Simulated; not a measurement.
How long does HSE06 take for Si47C48NH?

The system is a supercell of composition Si47C48NH with a charge of +1 per cell. A run at the HSE06 level (97 atoms, 1×1×1 shifted k mesh) finished in 29 s, on one NVIDIA GB200 GPU and 8 threads of an Arm Neoverse V2.

Cell: 97 atoms, edges of 9.234, 10.663 and 10.076 Å, angles of 90°, 10.23 Å³ per atom. Single points with forces, populations and analysis of states, computed with an electronic-structure code. Settings: a 1×1×1 shifted k mesh; spin-polarised; symmetry off. Each one ran with one NVIDIA GB200 GPU and 8 threads of an Arm Neoverse V2.

Method  Basis        Gap (eV)  Largest force (eV/Å)  Net moment (μB)  Wall time
r²SCAN  PAW, 500 eV  1.17      0.444                 1.00             6.3 s
HSE06   PAW, 420 eV  1.70      0.183                 1.00             29 s

No ratio is drawn from the two times, since the runs differ in settings.

The HSE06 run was launched with:
    dft run in.yaml --threads 8 --pin off --max-ram 118750MiB --runs-dir r --events-out ev --progress --plain --backend cuda --devices 0, --max-vram 170GiB

Times are wall-clock times, each measured once on a shared host, where other jobs can slow it. Other jobs may have used the GPU too. The program was a development build of December 2026, and later builds may differ in speed. With spin, its times can include a search for a lower state. Gaps lie between the cell's highest filled and lowest empty level on the k mesh. Results belong to these settings; their convergence is not shown here.
